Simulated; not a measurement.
# Timings for CH3F2In: PBE and B97

CH3F2In has 7 atoms, and is taken here with a charge of −1 and with spin multiplicity 2. A run at the B97/def2-mTZVP level (102 basis functions) needed 15 s, on 2 threads of an Arm Neoverse V2. Every run below took under a minute.

Neighbour distances: In–C 2.22 Å, C–F 1.37 Å, In–H 1.72 Å, C–H 1.10 Å. Single points, run with an electronic-structure code. Settings: unrestricted; core potential. Each run used 2 threads of an Arm Neoverse V2.

| Method | Basis | Energy (hartree) | Wall time | Notes |
| --- | --- | --- | --- | --- |
| PBE-D4 | def2-SVPD (122 functions) | −429.28973 | 2.9 s |  |
| B97 | def2-mTZVP (102 functions) | −429.72782 | 15 s | no search from other starts; density fitting; also forces |

No ratio is drawn from the two times, since the runs differ in settings.

The B97/def2-mTZVP run was launched with `dft run in.yaml --threads 2 --pin off --events-out ev --progress --plain --max-ram 4352MiB`.

Times are wall-clock times, each measured once on a shared host, where other jobs can slow it. The program was a development build of December 2026, and later builds may differ in speed. Unless noted, its times include a search for a lower state from other starts. Results belong to these settings; their convergence is not shown here.
